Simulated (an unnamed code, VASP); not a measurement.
# Timings for InO2: r²SCAN

The system is a crystal of composition InO2. A relaxation of cell and atoms at the r²SCAN level (12 atoms, 4×4×4 k mesh) needed 1.9 min in the unnamed code, on 2 threads of an Intel Xeon Platinum 8488C (Sapphire Rapids).

Starting cell: 12 atoms, space group P4_2/mnm, edges of 5.775 Å, angles of 112.2°, 108.1° and 108.1°, 12.34 Å³ per atom. Relaxation of cell and atoms, run with the unnamed code. Further output: populations. Settings: plane waves to 500 eV with PAW; a 4×4×4 k mesh; spin-polarised. r²SCAN took 1.9 min on 2 threads of an Intel Xeon Platinum 8488C (Sapphire Rapids). Result: relaxed volume 13.83 Å³/atom, no gap, net moment 4.00 μB.

Another cell: 12 atoms, space group P4_2/mnm, edges of 5.739 Å, angles of 111.9°, 108.3° and 108.3°, 12.11 Å³ per atom. Single point with forces, stress, populations and fields on a grid, run with VASP 6.6.1. Settings: plane waves to 600 eV with PAW (In_d, O); a 4×4×4 k mesh; spin-polarised; LDA. Result: no gap, pressure 12.2 GPa, largest force 0.030 eV/Å, net moment 3.97 μB.

The r²SCAN run was launched with `dft run input.yaml --threads 2 --pin off --max-ram 5120MiB --backend cpu --events-out ev --progress --plain --runs-dir out`.

Times are wall-clock times, each measured once on a shared host, where other jobs can slow it. The unnamed code was a development build of December 2026, and later builds may differ in speed. With spin, its times can include a search for a lower state. Some runs may not have reached the lowest state. The results hold for the settings shown, and need not be converged.
